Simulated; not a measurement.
# How long does r²SCAN take for BeTe?

The system is a crystal of composition BeTe. A relaxation of the atoms at the r²SCAN level (8 atoms, 6×6×6 k mesh) needed 7.8 min, on 2 threads of an Arm Neoverse V1, building on an earlier run. Every run below took under ten minutes.

Starting cell: 8 atoms, space group C2/m, edges of 3.363, 6.410 and 7.782 Å, angles of 94.9°, 77.5° and 105.2°, 19.75 Å³ per atom. Relaxation of the atoms, run with an electronic-structure code. Further output: DOS, Bader charges, populations and fields on a grid. Settings: plane waves to 500 eV with PAW; a 6×6×6 k mesh; no spin polarisation; started from an earlier run. r²SCAN took 7.8 min on 2 threads of an Arm Neoverse V1. Result: no gap.

Starting cell: 2 atoms, space group C2/m, edges of 3.336, 3.336 and 5.108 Å, angles of 108.2°, 108.2° and 63.3°, 23.61 Å³ per atom. Relaxation of cell and atoms, run with an electronic-structure code. Settings: plane waves to 420 eV with PAW; a 7×7×4 k mesh; no spin polarisation. PBE took 73 s on 1 thread of an Intel Xeon at 2.3 GHz. Result: relaxed volume 19.26 Å³/atom, no gap.

A busy host probably lengthened the run of PBE.

The r²SCAN run was launched with `dft run input.yaml --threads 2 --pin off --max-ram 3584MiB --backend cpu --events-out ev --progress --plain --runs-dir out`.

Each time is the wall time of a single run on a host shared with other jobs, which makes it rough. The times of the program are those of a development build of December 2026. Results belong to these settings; their convergence is not shown here.
